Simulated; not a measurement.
# What HF and r²SCAN cost for ZnSiNH4O

ZnSiNH4O has 8 atoms, and is taken here with a charge of +1 and with spin multiplicity 1. A run at the r²SCAN-D4/def2-SVP level (97 basis functions) took 0.82 s, on 2 threads of an Intel Xeon 6975P-C (Granite Rapids). Every run below took under ten seconds.

Neighbour distances include: Zn–Si 2.87 Å, Zn–O 2.09 Å, Zn–N 2.10 Å, Si–O 1.65 Å. Single points, computed with an electronic-structure code. Each run used 2 threads of an Intel Xeon 6975P-C (Granite Rapids).

| Method | Basis | Energy (hartree) | Wall time | Notes |
| --- | --- | --- | --- | --- |
| r²SCAN-D4 | def2-SVP (97 functions) | −2200.51167 | 0.82 s | no search from other starts |
| HF | STO-3G (41 functions) | −2172.62159 | 0.38 s |  |

No cost ratio is given, since the runs differ in settings.

The r²SCAN-D4/def2-SVP run was launched with `dft run input.yaml --threads 2 --pin off --max-ram 4350MiB --events-out events.jsonl --progress --plain --runs-dir runs`.

Times are wall-clock times, each measured once on a shared host, where other jobs can slow it. The times of the program are those of a development build of December 2026. Unless noted, its times include a search for a lower state from other starts. The results hold for the settings shown, and need not be converged.
